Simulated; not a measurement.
The cost of calculations on B6H

B6H has 7 atoms, and is taken here with a charge of +1 and with spin multiplicity 1. A run at the PBE0-D4/def2-TZVP level (192 basis functions) took 3.6 s, on 4 threads of an Arm Neoverse V2, building on an earlier run. Every run below took under ten seconds.

Neighbour distances: B–B 1.54 to 1.70 Å, B–H 1.19 Å. Single points, computed with an electronic-structure code. Settings: def2-TZVP (192 functions); no search from other starts; started from an earlier run. Each run used 4 threads of an Arm Neoverse V2.

Method     Energy (hartree)  HOMO–LUMO gap (eV)  Wall time  Notes
PBE-D4     −148.80425        0.03                1.4 s      also forces
r²SCAN-D4  −148.92523        0.21                2.9 s
BHLYP-D4   −148.94512        3.29                4.9 s
PBE0-D4    −148.79609        1.46                3.6 s

No ratio to PBE-D4 is drawn for r²SCAN-D4, BHLYP-D4 or PBE0-D4, since the runs differ in settings.

The PBE0-D4 run was launched with:
    dft run in.yaml --threads 4 --pin off --events-out ev --progress --plain --max-ram 3916MiB

Times are wall-clock times, each measured once on a host shared with other jobs, which makes it rough. The times of the program are those of a development build of December 2026. The results hold for the settings shown, and need not be converged.
